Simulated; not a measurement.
# The cost of calculations on AlN2H2

AlN2H2 has 5 atoms, and is taken here with a charge of +1 and with spin multiplicity 1. A run at the r²SCAN-D4/def2-SVP level (56 basis functions) needed 1.9 s, on 1 thread of an Arm Neoverse N1.

Neighbour distances: Al–N 2.07 to 2.08 Å, N–N 1.11 Å, Al–H 1.52 Å. Single points, computed with an electronic-structure code. Each run used 1 thread of an Arm Neoverse N1.
- r²SCAN-D4 (def2-SVP, 56 functions; no search from other starts): 1.9 s; energy −352.54549 hartree, HOMO–LUMO gap 4.25 eV
- HF (STO-3G, 21 functions): 0.14 s; energy −347.44500 hartree

No cost ratio is given, since the runs differ in settings.

The r²SCAN-D4/def2-SVP run was launched with `dft run input.yaml --threads 1 --pin off --max-ram 2610MiB --events-out events.jsonl --progress --plain --runs-dir runs`.

Each time is the wall time of a single run on a host shared with other jobs, which makes it rough. The program was a development build of December 2026, and later builds may differ in speed. Unless noted, its times include a search for a lower state from other starts. The results hold for the settings shown, and need not be converged.
